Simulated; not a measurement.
# What r²SCAN and PBE0 cost for C3H7FGe

C3H7FGe (SMILES CC[CH2][Ge][F]) has 12 atoms, and is taken here as neutral and with spin multiplicity 3, which need not be its ground state. A run at the PBE0/def2-SVPD level (177 basis functions) finished in 17 s, on 2 threads of an Intel Xeon at 2.5 GHz (Skylake/Cascade Lake). Every run below took under a minute.

Neighbour distances: Ge–F 1.79 Å, Ge–C 2.02 Å, C–C 1.53 Å, C–H 1.11 to 1.12 Å. Single point, computed with an electronic-structure code. Settings: def2-SVPD (177 functions); unrestricted. PBE0 took 17 s on 2 threads of an Intel Xeon at 2.5 GHz (Skylake/Cascade Lake). Result: energy −2294.41437 hartree.

Another geometry was used too. Neighbour distances: Ge–F 1.82 Å, Ge–C 2.06 Å, C–C 1.52 to 1.53 Å, C–H 1.09 to 1.10 Å. Single point, run with an electronic-structure code. Settings: def2-SVP (123 functions); unrestricted; no search from other starts. r²SCAN-D4 took 9.9 s on 2 threads of an Intel Xeon at 2.5 GHz (Skylake/Cascade Lake). Result: energy −2294.77593 hartree.

The PBE0/def2-SVPD run was launched with `dft run input.yaml --threads 2 --pin off --max-ram 4350MiB --events-out events.jsonl --progress --plain --runs-dir runs`.

Each time is the wall time of a single run on a host shared with other jobs, which makes it rough. The times of the program are those of a development build of December 2026. Unless noted, its times include a search for a lower state from other starts. Results belong to these settings; their convergence is not shown here.
